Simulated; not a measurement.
The cost of calculations on C6H6ClNO

C6H6ClNO (SMILES COc1ccc(Cl)nc1) has 15 atoms, and is taken here as neutral and with spin multiplicity 1. A run at the CCSD(T)/def2-SVP level (160 basis functions) took 2.7 min, on 2 threads of an Arm Neoverse V1. Every run below took under five minutes.

Neighbour distances include: C–Cl 1.76 Å, C–O 1.36 to 1.42 Å, C–N 1.32 to 1.34 Å, C–C 1.39 to 1.41 Å. Single points, computed with an electronic-structure code. Hardware for each run: 2 threads of an Arm Neoverse V1.

Method   Basis                       Energy (hartree)  Correlation energy (hartree)  Wall time  Notes
MP2      def2-TZVPP (374 functions)  −821.20818        −1.57581                      36 s       13 frozen orbitals
CCSD(T)  def2-SVP (160 functions)    −820.43485        −1.36753                      2.7 min    13 frozen orbitals

No cost ratio is given, since the runs differ in settings.

Another geometry was used too. Neighbour distances include: C–Cl 1.72 Å, C–O 1.35 to 1.41 Å, C–N 1.31 to 1.32 Å, C–C 1.39 to 1.40 Å. Single point, run with an electronic-structure code. Settings: def2-SVP (160 functions); no search from other starts. r²SCAN-D4 took 6.3 s on 2 threads of an Arm Neoverse V1. Result: energy −821.76821 hartree, HOMO–LUMO gap 4.10 eV.

The CCSD(T)/def2-SVP run was launched with:
    dft run input.yaml --threads 2 --pin off --max-ram 5220MiB --events-out events.jsonl --progress --plain --runs-dir runs

Each time is the wall time of a single run on a host shared with other jobs, which makes it rough. The times of the program are those of a development build of December 2026. Unless noted, its times include a search for a lower state from other starts. Results belong to these settings; their convergence is not shown here.
